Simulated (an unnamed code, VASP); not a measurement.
LaS2 at 2 levels of theory: results, times and hardware

The system is a crystal of composition LaS2. A relaxation of cell and atoms at the r²SCAN+rVV10 level (6 atoms, 4×4×4 k mesh) needed 45 min in VASP, with 1 MPI rank on an AMD EPYC (Zen 5).

Starting cell: 6 atoms, space group I4/mmm, edges of 5.594, 5.146 and 5.147 Å, angles of 90°, 24.70 Å³ per atom. Relaxation of cell and atoms, run with VASP 6.6.1. Settings: plane waves to 550 eV with PAW (La, S); a 4×4×4 k mesh; no spin polarisation. r²SCAN+rVV10 took 45 min with 1 MPI rank on an AMD EPYC (Zen 5). Result: relaxed volume 25.52 Å³/atom, no gap.

The time of r²SCAN+rVV10 includes a first relaxation with PBE, which took 6.7 min.

Starting cell: 6 atoms, space group P1, edges of 5.584, 5.162 and 5.177 Å, angles of 89.1°, 89.5° and 91.2°, 24.86 Å³ per atom. Relaxation of cell and atoms, computed with the unnamed code. Settings: plane waves to 420 eV with PAW; a 4×4×4 k mesh; no spin polarisation; PBEsol. Result: relaxed volume 24.71 Å³/atom, no gap.

Each step of the r²SCAN+rVV10 run was launched with:
    mpirun -np 1 vasp_std > vasp.out

Times are wall-clock times, each measured once on a shared host, where other jobs can slow it. The unnamed code was a development build of December 2026. Results belong to these settings; their convergence is not shown here.
